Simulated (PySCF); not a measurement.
# Timings for C6H3F3O: PBE, PBE0 and more

C6H3F3O (SMILES FC(F)=C(F)c1ccoc1) has 13 atoms, and is taken here as neutral and with spin multiplicity 1. An NMR calculation at the PBE0/pcSseg-1 level (185 basis functions) took 62 s in PySCF, on 1 thread of an Intel Xeon Platinum 8259CL (Cascade Lake).

Neighbour distances: C–F 1.32 to 1.35 Å, C–O 1.33 to 1.34 Å, C–C 1.33 to 1.44 Å, C–H 1.07 Å. NMR calculations, computed with PySCF 2.14.0 (with in-house routines). Settings: density fitting. Hardware for each run: 1 thread of an Intel Xeon Platinum 8259CL (Cascade Lake).
- PBE (aug-cc-pVDZ, 257 functions): 2.0 min; mean C shielding 64.4 ppm, mean H shielding 24.30 ppm, HOMO–LUMO gap 4.00 eV
- PBE0 (pcSseg-1, 185 functions; also field gradients): 62 s; mean C shielding 48.2 ppm, mean H shielding 24.32 ppm, HOMO–LUMO gap 6.01 eV
- WP04 (pcSseg-1, 185 functions): 49 s; mean C shielding 33.7 ppm, mean H shielding 24.80 ppm, HOMO–LUMO gap 4.96 eV

No ratio to PBE/aug-cc-pVDZ is drawn for PBE0/pcSseg-1 or WP04/pcSseg-1, since the runs differ in settings.

Times are wall-clock times, each measured once on a host shared with other jobs, which makes it rough. Results belong to these settings; their convergence is not shown here.
